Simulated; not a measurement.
# CH5FOSi2: results and run times by method

CH5FOSi2 (SMILES O=C[SiH2][SiH2]F) has 10 atoms, and is taken here as neutral and with spin multiplicity 1. A run at the CCSD(T)/def2-TZVPP level (247 basis functions) took 2.3 min, on 4 threads of an Arm Neoverse V1. Every run below took under five minutes.

Neighbour distances include: Si–Si 2.35 Å, Si–F 1.61 Å, Si–C 1.93 Å, C–O 1.21 Å. Single points, run with an electronic-structure code. Each one ran with 4 threads of an Arm Neoverse V1.

| Method | Basis | Energy (hartree) | Correlation energy (hartree) | HOMO–LUMO gap (eV) | Dipole (D) | Wall time | Notes |
| --- | --- | --- | --- | --- | --- | --- | --- |
| PBE-D4 | def2-TZVPP (247 functions) | −794.78338 | – | 2.86 | 1.70 | 2.4 s | also forces |
| r²SCAN-D4 | def2-TZVPP (247 functions) | −795.14995 | – | 3.32 | 1.79 | 4.6 s | also forces |
| PBE0-D4 | def2-TZVPP (247 functions) | −794.83983 | – | 5.47 | – | 2.8 s |  |
| ωB97M-V | def2-TZVPP (247 functions) | −795.19279 | – | 10.05 | 1.88 | 11 s | also forces |
| ωB97X-V | def2-TZVPP (247 functions) | −795.14266 | – | 10.25 | – | 8.0 s |  |
| B2PLYP | def2-TZVPP (247 functions) | −794.92783 | – | – | – | 5.5 s | 13 frozen orbitals |
| MP2 | def2-QZVPP (461 functions) | −794.07110 | −0.94684 | – | – | 22 s | 13 frozen orbitals |
| CCSD(T) | def2-TZVPP (247 functions) | −794.04777 | −0.95168 | – | – | 2.3 min | 13 frozen orbitals |

With matching settings and hardware, r²SCAN-D4/def2-TZVPP took about 1.9 times as long as PBE-D4/def2-TZVPP, and ωB97M-V/def2-TZVPP about 4.6 times. No ratio to PBE-D4/def2-TZVPP is drawn for the other higher levels, since the runs differ in settings.

The CCSD(T)/def2-TZVPP run was launched with `dft run in.yaml --threads 4 --pin off --events-out ev --progress --plain --max-ram 10444MiB`.

Each time is the wall time of a single run on a host shared with other jobs, which makes it rough. The times of the program are those of a development build of December 2026. Unless noted, its times include a search for a lower state from other starts. Results belong to these settings; their convergence is not shown here.
